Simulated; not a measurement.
The cost of calculations on GeSiHCl

GeSiHCl has 4 atoms, and is taken here as neutral and with spin multiplicity 1. A run at the CCSD(T)/def2-TZVPP level (146 basis functions) took 31 s, on 1 thread of an Intel Xeon Platinum 8259CL (Cascade Lake). Every run below took under a minute.

Neighbour distances: Ge–Si 2.20 Å, Si–Cl 2.08 Å, Ge–H 1.81 Å, Si–H 1.69 Å. Single points, run with an electronic-structure code. Hardware for each run: 1 thread of an Intel Xeon Platinum 8259CL (Cascade Lake).

Method   Basis                       Energy (hartree)  Correlation energy (hartree)  HOMO–LUMO gap (eV)  Dipole (D)  Wall time  Notes
PBE0     def2-TZVPD (152 functions)  −2826.76382       –                             3.30                0.86        6.6 s      also forces
CCSD(T)  def2-TZVPP (146 functions)  −2824.95884       −0.59973                      –                   –           31 s       19 frozen orbitals

No cost ratio is given, since the runs differ in settings.

The CCSD(T)/def2-TZVPP run was launched with:
    dft run input.yaml --threads 1 --pin off --max-ram 2610MiB --events-out events.jsonl --progress --plain --runs-dir runs

Times are wall-clock times, each measured once on a host shared with other jobs, which makes it rough. The times of the program are those of a development build of December 2026. Unless noted, its times include a search for a lower state from other starts. Results belong to these settings; their convergence is not shown here.
